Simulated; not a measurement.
# How long does r²SCAN take for Li2CoO2?

The system is a crystal of composition Li2CoO2. A run at the r²SCAN+U level (5 atoms, 12×12×6 k mesh) needed 3.6 min, on 1 thread of an Arm Neoverse V1, building on an earlier run. Every run below took under five minutes.

Starting cell: 5 atoms, space group P-3m1, edges of 3.153, 3.153 and 5.124 Å, angles of 90°, 90° and 120°, 8.82 Å³ per atom. Relaxation of the atoms, computed with an electronic-structure code. Further output: populations. Settings: plane waves to 420 eV with PAW; a 9×9×6 k mesh; spin-polarised. PBE+U (U = 3.32 eV on Co) took 37 s on 1 thread of an Arm Neoverse V2. Result: gap 2.58 eV, net moment 3.00 μB.

Another cell: 5 atoms, space group P-3m1, edges of 3.126, 3.126 and 5.072 Å, angles of 90°, 90° and 120°, 8.58 Å³ per atom. Single point with forces, stress, bands on a path and populations, run with an electronic-structure code. Settings: plane waves to 500 eV with PAW; a 12×12×6 k mesh; spin-polarised; started from an earlier run. r²SCAN+U (U = 3.32 eV on Co) took 3.6 min on 1 thread of an Arm Neoverse V1. Result: gap 3.70 eV, pressure 0.0 GPa, net moment 3.00 μB.

The r²SCAN+U run was launched with `dft run input.yaml --threads 1 --pin off --max-ram 2560MiB --backend cpu --events-out ev --progress --plain --runs-dir out`.

Times are wall-clock times, each measured once on a shared host, where other jobs can slow it. The times of the program are those of a development build of December 2026. With spin, its times can include a search for a lower state. Gaps are read on the k mesh, which can miss the band edges. Some runs may not have reached the lowest state. The results hold for the settings shown, and need not be converged.
